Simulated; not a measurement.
# Timings for C2H6SiTe: revPBE0 and RPA@PBE

C2H6SiTe has 10 atoms, and is taken here with a charge of +1 and with spin multiplicity 2. A run at the RPA@PBE/def2-mTZVP level (114 basis functions) needed 5.5 s, on 4 threads of an Intel Xeon 6975P-C (Granite Rapids). Every run below took under ten seconds.

Neighbour distances include: Si–Te 2.86 Å, C–Te 2.17 Å, Si–C 1.88 Å, Si–H 1.49 Å. Single points, run with an electronic-structure code. Settings: def2-mTZVP (114 functions); unrestricted; core potential. Hardware for each run: 4 threads of an Intel Xeon 6975P-C (Granite Rapids).

| Method | Energy (hartree) | Correlation energy (hartree) | Wall time | Notes |
| --- | --- | --- | --- | --- |
| revPBE0-D3(BJ) | −637.04424 | – | 4.5 s | also forces |
| RPA@PBE | −635.68684 | −0.83209 | 5.5 s | 11 frozen orbitals |

No cost ratio is given, since the runs differ in settings.

The RPA@PBE run was launched with `dft run in.yaml --threads 4 --pin off --events-out ev --progress --plain --max-ram 10444MiB`.

Each time is the wall time of a single run on a host shared with other jobs, which makes it rough. The times of the program are those of a development build of December 2026. Unless noted, its times include a search for a lower state from other starts. Results belong to these settings; their convergence is not shown here.
